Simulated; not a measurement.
# CHBr2F: results and run times by method

CHBr2F has 5 atoms, and is taken here with a charge of −1 and with spin multiplicity 2. A run at the PBE0/def2-TZVPD level (200 basis functions) took 6.6 s, on 2 threads of an Intel Xeon 6975P-C (Granite Rapids). Every run below took under ten seconds.

Neighbour distances: C–Br 1.95 Å, C–F 1.33 Å, C–H 1.10 Å. Single point, run with an electronic-structure code. Settings: def2-TZVPD (200 functions); unrestricted; no search from other starts. PBE0 took 6.6 s on 2 threads of an Intel Xeon 6975P-C (Granite Rapids). Result: energy −5286.16965 hartree.

Another geometry was used too. Neighbour distances: C–Br 1.93 to 2.09 Å, C–F 1.23 Å, C–H 1.03 Å. The geometry need not be a minimum. Single point with forces, computed with an electronic-structure code. Settings: def2-SVPD (133 functions); unrestricted. RPBE-D4 took 8.0 s on 4 threads of an Arm Neoverse V1. Result: energy −5285.81624 hartree.

The PBE0/def2-TZVPD run was launched with `dft run input.yaml --threads 2 --pin off --max-ram 4350MiB --events-out events.jsonl --progress --plain --runs-dir runs`.

Each time is the wall time of a single run on a shared host, where other jobs can slow it. The program was a development build of December 2026, and later builds may differ in speed. Unless noted, its times include a search for a lower state from other starts. Results belong to these settings; their convergence is not shown here.
